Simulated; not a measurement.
# How long does r²SCAN take for Ti16C16N?

The system is a supercell of composition Ti16C16N. A run at the r²SCAN level (33 atoms, 3×3×3 k mesh) took 25 s, on 8 threads of an Arm Neoverse V2.

Cell: 33 atoms, edges of 7.504 Å, angles of 109.5°, 9.86 Å³ per atom. Single points with forces, run with an electronic-structure code. Settings: a 3×3×3 k mesh; no spin polarisation. Each run used 8 threads of an Arm Neoverse V2.
- LDA (plane waves to 420 eV with PAW (an earlier set)): 13 s; no gap, largest force 0.415 eV/Å
- PBEsol (plane waves to 420 eV with PAW (an earlier set)): 13 s; no gap, largest force 0.080 eV/Å
- r²SCAN (plane waves to 500 eV with PAW (an earlier set)): 25 s; no gap, largest force 0.362 eV/Å

No ratio to LDA is drawn for r²SCAN, since the runs differ in settings.

The r²SCAN run was launched with `dft run input.yaml --threads 8 --pin off --max-ram 19783MiB --backend cpu --events-out ev --progress --plain --runs-dir out`.

Times are wall-clock times, each measured once on a shared host, where other jobs can slow it. The times of the program are those of a development build of December 2026. The results hold for the settings shown, and need not be converged.
